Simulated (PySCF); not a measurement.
The cost of calculations on C5H4NO2

C5H4NO2 (SMILES CN=CC#CC(=O)[O-]) has 12 atoms, and is taken here with a charge of −1 and with spin multiplicity 1. An NMR calculation at the PBE0/pcSseg-1 level (156 basis functions) finished in 18 s in PySCF, on 1 thread of an Arm Neoverse V2. Every run below took under a minute.

Neighbour distances: C–O 1.23 to 1.24 Å, C–N 1.27 to 1.43 Å, C–C 1.22 to 1.52 Å, C–H 1.09 to 1.11 Å. NMR calculations, computed with PySCF 2.14.0 (with in-house routines). Settings: density fitting. Hardware for each run: 1 thread of an Arm Neoverse V2.

Method  Basis                     Mean C shielding (ppm)  Mean H shielding (ppm)  HOMO–LUMO gap (eV)  Wall time  Notes
KT3     cc-pVDZ (132 functions)   97.8                    27.54                   2.48                19 s
revPBE  MINI (44 functions)       146.0                   26.64                   1.63                6.3 s      also field gradients and a triplet excitation
PBE0    pcSseg-1 (156 functions)  74.9                    27.24                   4.55                18 s       also field gradients and a triplet excitation

No ratio to KT3/cc-pVDZ is drawn for PBE0/pcSseg-1, since the runs differ in settings.

Times are wall-clock times, each measured once on a host shared with other jobs, which makes it rough. Results belong to these settings; their convergence is not shown here.
